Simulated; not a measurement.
# Timings for CH5BN2O: B3LYP5, B3LYP and more

CH5BN2O has 10 atoms, and is taken here with a charge of −1 and with spin multiplicity 2. A run at the B3LYP/aug-pcseg-2 level (345 basis functions) needed 4.2 min, on 2 threads of an Arm Neoverse N1.

Neighbour distances include: C–O 1.20 Å, C–N 1.37 Å, B–N 1.40 to 1.44 Å, N–H 1.00 to 1.01 Å. Single points, run with an electronic-structure code. Hardware for each run: 2 threads of an Arm Neoverse N1.
- B3LYP (aug-pcseg-2, 345 functions; unrestricted): 4.2 min; energy −250.89653 hartree
- B3LYP5 (def2-mTZVP, 115 functions; restricted open-shell; no search from other starts; also forces): 7.0 s; energy −250.66410 hartree
- LC-ωPBE (def2-TZVPD, 233 functions; unrestricted; no search from other starts): 32 s; energy −250.68785 hartree

No ratio to B3LYP/aug-pcseg-2 is drawn for B3LYP5/def2-mTZVP or LC-ωPBE/def2-TZVPD, since the runs differ in settings.

The B3LYP/aug-pcseg-2 run was launched with `dft run in.yaml --threads 2 --pin off --events-out ev --progress --plain --max-ram 4352MiB`.

Each time is the wall time of a single run on a shared host, where other jobs can slow it. The times of the program are those of a development build of December 2026. Unless noted, its times include a search for a lower state from other starts. Results belong to these settings; their convergence is not shown here.
